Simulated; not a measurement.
# The cost of calculations on C2H5AlSi

C2H5AlSi has 9 atoms, and is taken here as neutral and with spin multiplicity 1. A run at the CCSD(T)/def2-TZVPP level (216 basis functions) finished in 63 s, on 2 threads of an Arm Neoverse V2. Every run below took under five minutes.

Neighbour distances include: Al–Si 2.48 Å, Si–C 1.70 to 1.76 Å, Al–C 1.82 Å, Si–H 1.61 Å. Single points, run with an electronic-structure code. Settings: def2-TZVPP (216 functions). Hardware for each run: 2 threads of an Arm Neoverse V2.

| Method | Energy (hartree) | Correlation energy (hartree) | HOMO–LUMO gap (eV) | Wall time | Notes |
| --- | --- | --- | --- | --- | --- |
| PBE-D4 | −610.69199 | – | – | 2.5 s |  |
| r²SCAN-D4 | −610.97986 | – | – | 4.9 s |  |
| B3LYP-D4 | −611.13652 | – | – | 3.1 s |  |
| PBE0-D4 | −610.74812 | – | 4.22 | 3.5 s |  |
| ωB97M-V | −610.99808 | – | – | 12 s |  |
| CCSD(T) | −610.01478 | −0.59543 | – | 63 s | 12 frozen orbitals |

On like hardware and at like settings, r²SCAN-D4 took about 1.9 times as long as PBE-D4, ωB97M-V about 4.6 times and CCSD(T) about 25 times.

The CCSD(T) run was launched with `dft run in.yaml --threads 2 --pin off --events-out ev --progress --plain --max-ram 4352MiB`.

Each time is the wall time of a single run on a host shared with other jobs, which makes it rough. The program was a development build of December 2026, and later builds may differ in speed. Unless noted, its times include a search for a lower state from other starts. The results hold for the settings shown, and need not be converged.
